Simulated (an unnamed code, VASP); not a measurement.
# Timings for Zn16S15: PBE, r²SCANh and more

The system is a supercell of composition Zn16S15 with a charge of +2 per cell. A run at the r²SCANh level (31 atoms, 1×1×1 k mesh) needed 24 min in VASP, with 1 MPI rank on an Intel Xeon.

Cell: 31 atoms, edges of 9.429 Å, angles of 109.5°, 20.81 Å³ per atom. Single points with forces and stress, computed with VASP 6.6.1. Settings: a 1×1×1 k mesh; no spin polarisation.
- PBE (plane waves to 400 eV with PAW (S, Zn)): 2.6 min with 1 MPI rank on an Intel Xeon Platinum 8481C (Sapphire Rapids); largest force 0.007 eV/Å
- r²SCANh (plane waves to 440 eV with PAW (S, Zn); PRECFOCK = Fast): 24 min with 1 MPI rank on an Intel Xeon; largest force 0.070 eV/Å

No cost ratio is given, since the runs differ in hardware and settings. The time of r²SCANh includes a first step with PBE, which took 3.3 min.

Cell: 31 atoms, edges of 9.429 Å, angles of 109.5°, 20.81 Å³ per atom. Its atoms' positions may differ from those above. Single points with forces, computed with the unnamed code. Settings: a 1×1×1 shifted k mesh; no spin polarisation. Hardware for each run: 8 threads of an AMD EPYC 7R43 (Zen 3).
- PBE (plane waves to 550 eV with PAW (an earlier set)): gap 3.19 eV, largest force 0.002 eV/Å
- r²SCAN (plane waves to 500 eV with PAW (an earlier set)): gap 3.44 eV, largest force 0.078 eV/Å

Each step of the r²SCANh run was launched with `mpirun -np 1 vasp_gam > vasp.out`.

Times are wall-clock times, each measured once on a shared host, where other jobs can slow it. The unnamed code was a development build of December 2026. Gaps lie between the cell's highest filled and lowest empty level on the k mesh. The 1×1×1 mesh is coarse, and a denser one would cost more. The results hold for the settings shown, and need not be converged.
